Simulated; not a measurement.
# What HF and r²SCAN cost for AlBSiNH3

AlBSiNH3 has 7 atoms, and is taken here as neutral and with spin multiplicity 1. A run at the r²SCAN-D4/def2-SVP level (79 basis functions) finished in 0.73 s, on 2 threads of an Intel Xeon 6975P-C (Granite Rapids).

Neighbour distances: Si–N 1.61 Å, Al–N 1.81 Å, B–Si 1.95 Å, B–H 1.20 Å. Single points, run with an electronic-structure code. Hardware for each run: 2 threads of an Intel Xeon 6975P-C (Granite Rapids).
- r²SCAN-D4 (def2-SVP, 79 functions; no search from other starts): 0.73 s; energy −612.96296 hartree, HOMO–LUMO gap 2.99 eV
- HF (STO-3G, 31 functions): 0.10 s; energy −604.39602 hartree

No ratio is drawn from the two times, since the runs differ in settings.

The r²SCAN-D4/def2-SVP run was launched with `dft run input.yaml --threads 2 --pin off --max-ram 4350MiB --events-out events.jsonl --progress --plain --runs-dir runs`.

Times are wall-clock times, each measured once on a shared host, where other jobs can slow it. The times of the program are those of a development build of December 2026. Unless noted, its times include a search for a lower state from other starts. The results hold for the settings shown, and need not be converged.
